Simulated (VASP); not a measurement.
# ZrH: results and run times by method

The system is a crystal of composition ZrH. A relaxation of cell and atoms at the r²SCAN level (2 atoms, 24×24×14 k mesh) needed 21 min in VASP, with 1 MPI rank on an Intel Xeon.

Starting cell: 2 atoms, space group P6/mmm, edges of 3.143, 3.143 and 3.816 Å, angles of 90°, 90° and 120°, 16.32 Å³ per atom. Relaxations of cell and atoms, run with VASP 6.6.1. Settings: a 24×24×14 k mesh; no spin polarisation. Each run used 1 MPI rank on an Intel Xeon.
- PBE (plane waves to 500 eV with PAW (H, Zr_sv)): 2.6 min; relaxed volume 16.44 Å³/atom, no gap
- r²SCAN (plane waves to 550 eV with PAW (H, Zr_sv)): 21 min; relaxed volume 16.55 Å³/atom, no gap

No cost ratio is given, since the runs differ in settings. The time of r²SCAN includes a first relaxation with PBE, which took 5.4 min.

Each step of the r²SCAN run was launched with `mpirun -np 1 vasp_std > vasp.out`.

Each time is the wall time of a single run on a shared host, where other jobs can slow it. Results belong to these settings; their convergence is not shown here.
